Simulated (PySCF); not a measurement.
# Timings for C11H11NO2S: PBE, B3LYP and more

C11H11NO2S (SMILES COC(=O)C1CSC(c2ccccc2)=N1) has 26 atoms, and is taken here as neutral and with spin multiplicity 1. An NMR calculation at the B3LYP/pcSseg-1 level (317 basis functions) took 4.9 min in PySCF, on 1 thread of an Intel Xeon Platinum 8259CL (Cascade Lake). Every run below took under ten minutes.

Neighbour distances include: C–S 1.78 to 1.82 Å, C–O 1.20 to 1.42 Å, C–N 1.26 to 1.43 Å, C–C 1.38 to 1.54 Å. NMR calculations, computed with PySCF 2.14.0 (with in-house routines). Settings: pcSseg-1 (317 functions); density fitting. Hardware for each run: 1 thread of an Intel Xeon Platinum 8259CL (Cascade Lake).

| Method | Mean C shielding (ppm) | Mean H shielding (ppm) | HOMO–LUMO gap (eV) | Wall time | Notes |
| --- | --- | --- | --- | --- | --- |
| PBE | 62.2 | 25.70 | 3.16 | 8.5 min |  |
| B3LYP | 59.3 | 25.93 | 4.76 | 4.9 min |  |
| PBE0 | 65.2 | 25.74 | 5.14 | 7.3 min | also fields on a grid |

No ratio to PBE is drawn for B3LYP or PBE0, because of different settings or possibly different loads on the hosts. A busy host probably lengthened the runs of PBE, B3LYP and PBE0.

Each time is the wall time of a single run on a host shared with other jobs, which makes it rough. Results belong to these settings; their convergence is not shown here.
